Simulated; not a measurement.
# Timings for B3Si: PBE and r²SCAN

The system is a periodic cell of composition B3Si. A relaxation of cell and atoms at the r²SCAN level (32 atoms, 6×6×6 k mesh) took 2.5 min, on 4 threads of an Arm Neoverse V2.

Starting cell: 32 atoms, space group Imma, edges of 8.154 Å, angles of 118.3°, 79.4° and 135.3°, 10.18 Å³ per atom. Relaxations of cell and atoms, computed with an electronic-structure code. Settings: a 6×6×6 k mesh; no spin polarisation.
- PBE (plane waves to 420 eV with PAW): 15 min on 1 thread of an Arm Neoverse N1; relaxed volume 10.25 Å³/atom, gap 1.43 eV
- r²SCAN (plane waves to 500 eV with PAW): 2.5 min on 4 threads of an Arm Neoverse V2; relaxed volume 10.18 Å³/atom, gap 1.56 eV

No cost ratio is given, since the runs differ in hardware and settings.

The r²SCAN run was launched with `dft run input.yaml --threads 4 --pin off --max-ram 8192MiB --backend cpu --events-out ev --progress --plain --runs-dir out`.

Times are wall-clock times, each measured once on a host shared with other jobs, which makes it rough. The program was a development build of December 2026, and later builds may differ in speed. Gaps are read on the k mesh, which can miss the band edges. Results belong to these settings; their convergence is not shown here.
